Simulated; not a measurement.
# CH8OSSi3: results and run times by method

CH8OSSi3 (SMILES O=C[SiH2][SiH]([SiH3])S) has 14 atoms, and is taken here as neutral and with spin multiplicity 1. A run at the CCSD(T)/def2-SVP level (140 basis functions) finished in 9.3 s, on 2 threads of an Intel Xeon 6975P-C (Granite Rapids). Every run below took under a minute.

Neighbour distances include: Si–S 2.16 Å, Si–Si 2.34 to 2.35 Å, Si–C 1.94 Å, C–O 1.21 Å. Single points, run with an electronic-structure code. Each run used 2 threads of an Intel Xeon 6975P-C (Granite Rapids).

| Method | Basis | Energy (hartree) | Correlation energy (hartree) | Wall time | Notes |
| --- | --- | --- | --- | --- | --- |
| MP2 | def2-TZVPP (342 functions) | −1382.74408 | −0.93400 | 9.9 s | 22 frozen orbitals |
| CCSD(T) | def2-SVP (140 functions) | −1382.07308 | −0.84631 | 9.3 s | 22 frozen orbitals |

No cost ratio is given, since the runs differ in settings.

Another geometry was used too. Neighbour distances include: Si–S 2.19 Å, Si–Si 2.32 to 2.34 Å, Si–C 1.92 Å, C–O 1.21 Å. Single point, computed with an electronic-structure code. Settings: def2-SVP (140 functions); no search from other starts. r²SCAN-D4 took 1.8 s on 2 threads of an Intel Xeon 6975P-C (Granite Rapids). Result: energy −1384.14989 hartree, HOMO–LUMO gap 3.30 eV.

The CCSD(T)/def2-SVP run was launched with `dft run input.yaml --threads 2 --pin off --max-ram 5220MiB --events-out events.jsonl --progress --plain --runs-dir runs`.

Each time is the wall time of a single run on a shared host, where other jobs can slow it. The program was a development build of December 2026, and later builds may differ in speed. Unless noted, its times include a search for a lower state from other starts. The results hold for the settings shown, and need not be converged.
